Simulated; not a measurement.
# Timings for SiO2: LDA and r²SCAN

The system is a periodic cell of composition SiO2. A relaxation of the atoms at the r²SCAN level (24 atoms, 6×6×6 k mesh) took 48 s, on 4 threads of an AMD EPYC 9R45 (Zen 5).

Starting cell: 24 atoms, space group I4/mmm, edges of 9.583 Å, angles of 94.3°, 94.3° and 148.2°, 18.57 Å³ per atom. Relaxations of the atoms, computed with an electronic-structure code. Settings: a 6×6×6 k mesh; no spin polarisation.
- LDA (plane waves to 420 eV with PAW): 2.3 min on 4 threads of an Intel Xeon at 2.7 GHz; gap 5.50 eV
- r²SCAN (plane waves to 500 eV with PAW): 48 s on 4 threads of an AMD EPYC 9R45 (Zen 5); gap 6.26 eV

No ratio is drawn from the two times, since the runs differ in hardware and settings.

The r²SCAN run was launched with `dft run input.yaml --threads 4 --pin off --max-ram 10240MiB --backend cpu --events-out ev --progress --plain --runs-dir out`.

Times are wall-clock times, each measured once on a host shared with other jobs, which makes it rough. The times of the program are those of a development build of December 2026. Gaps are read on the k mesh, which can miss the band edges. The results hold for the settings shown, and need not be converged.
